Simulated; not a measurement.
# How long does CCSD(T) take for C4H6O2?

C4H6O2 has 12 atoms, and is taken here as neutral and with spin multiplicity 1. A run at the CCSD(T)/def2-SVP level (114 basis functions) took 5.1 s, on 8 threads of an Arm Neoverse V2. Every run below took under ten seconds.

Neighbour distances: C–O 1.21 to 1.43 Å, C–C 1.45 to 1.46 Å, C–H 1.10 to 1.12 Å. Single points, computed with an electronic-structure code. Settings: def2-SVP (114 functions). Each one ran with 8 threads of an Arm Neoverse V2.

| Method | Energy (hartree) | Correlation energy (hartree) | Wall time | Notes |
| --- | --- | --- | --- | --- |
| BLYP | −306.03333 | – | 0.50 s |  |
| PBE | −305.77023 | – | 0.52 s |  |
| r²SCAN | −305.95816 | – | 0.94 s |  |
| HF | −304.34282 | – | 0.20 s |  |
| B3LYP | −306.13180 | – | 0.56 s |  |
| PBE0-D4 | −305.78722 | – | 0.52 s |  |
| ωB97M-V | −306.00520 | – | 2.1 s |  |
| B2PLYP | −305.81896 | – | 0.94 s | 6 frozen orbitals |
| MP2 | −305.21691 | −0.87407 | 0.42 s | 6 frozen orbitals |
| RPA@PBE | −305.68599 | −1.41720 | 1.4 s | 6 frozen orbitals |
| CCSD(T) | −305.30047 | −0.95762 | 5.1 s | 6 frozen orbitals |

No ratio to PBE is drawn for the higher levels, because of different settings, searches for a lower state or a very short run. MP2 gives 91 % of the correlation energy of CCSD(T).

The CCSD(T) run was launched with `dft run input.yaml --threads 8 --pin off --max-ram 17400MiB --events-out events.jsonl --progress --plain --runs-dir runs`.

Each time is the wall time of a single run on a shared host, where other jobs can slow it. The times of the program are those of a development build of December 2026. Unless noted, its times include a search for a lower state from other starts. The results hold for the settings shown, and need not be converged.
